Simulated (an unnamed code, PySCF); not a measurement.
# How long does PBE0 take for C5H5F3N2?

C5H5F3N2 (SMILES Cn1nccc1C(F)(F)F) has 15 atoms, and is taken here as neutral and with spin multiplicity 1. An NMR calculation at the PBE0/pcSseg-1 level (195 basis functions) took 37 s in PySCF, on 1 thread of an Intel Xeon Platinum 8259CL (Cascade Lake).

Neighbour distances include: C–F 1.34 to 1.35 Å, N–N 1.32 Å, C–N 1.32 to 1.44 Å, C–C 1.38 to 1.48 Å. Single points, run with the unnamed code. Hardware for each run: 2 threads of an Intel Xeon at 2.5 GHz (Skylake/Cascade Lake).
- r²SCAN-D4 (def2-SVP, 165 functions; no search from other starts): energy −601.82207 hartree, HOMO–LUMO gap 5.64 eV
- HF (STO-3G, 55 functions): energy −591.51056 hartree

Another geometry was used too. Neighbour distances include: C–F 1.34 to 1.35 Å, N–N 1.32 Å, C–N 1.32 to 1.44 Å, C–C 1.38 to 1.49 Å. NMR calculation, run with PySCF 2.14.0 (with in-house routines). Settings: pcSseg-1 (195 functions); density fitting. PBE0 took 37 s on 1 thread of an Intel Xeon Platinum 8259CL (Cascade Lake). Result: mean C shielding 74.1 ppm, mean H shielding 26.31 ppm, HOMO–LUMO gap 7.35 eV.

The r²SCAN-D4/def2-SVP run was launched with `dft run input.yaml --threads 2 --pin off --max-ram 5220MiB --events-out events.jsonl --progress --plain --runs-dir runs`.

Each time is the wall time of a single run on a shared host, where other jobs can slow it. The results hold for the settings shown, and need not be converged.
